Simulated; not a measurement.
# How long does CCSD(T) take for BNH2BrF?

BNH2BrF (SMILES NB(F)Br) has 6 atoms, and is taken here as neutral and with spin multiplicity 3, which need not be its ground state. A run at the CCSD(T)/def2-SVP level (84 basis functions) needed 2.5 min, on 1 thread of an Arm Neoverse V2.

Neighbour distances: B–Br 1.93 Å, B–F 1.33 Å, B–N 1.39 Å, N–H 1.00 to 1.01 Å. Single points, computed with an electronic-structure code. Settings: def2-SVP (84 functions); unrestricted. Hardware for each run: 1 thread of an Arm Neoverse V2.

| Method | Energy (hartree) | Correlation energy (hartree) | Wall time | Notes |
| --- | --- | --- | --- | --- |
| BLYP | −2754.24003 | – | 27 s |  |
| PBE | −2753.67146 | – | 19 s |  |
| r²SCAN | −2754.15807 | – | 43 s |  |
| HF | −2751.59937 | – | 22 s |  |
| B3LYP | −2754.27956 | – | 28 s |  |
| CAM-B3LYP | −2754.30196 | – | 22 s |  |
| PBE0 | −2753.76065 | – | 21 s |  |
| B2PLYP | −2753.67961 | – | 27 s | 12 frozen orbitals |
| MP2 | −2752.22759 | −0.62822 | 35 s | 12 frozen orbitals |
| CCSD(T) | −2752.27145 | −0.67208 | 2.5 min | 12 frozen orbitals |

No ratio to PBE is drawn for the higher levels, because of different settings or searches for a lower state. MP2 gives 93 % of the correlation energy of CCSD(T).

The CCSD(T) run was launched with `dft run in.yaml --threads 1 --pin off --max-ram 2610MiB --events-out events.jsonl --progress --plain --runs-dir runs`.

Times are wall-clock times, each measured once on a shared host, where other jobs can slow it. The times of the program are those of a development build of December 2026. Unless noted, its times include a search for a lower state from other starts. The results hold for the settings shown, and need not be converged.
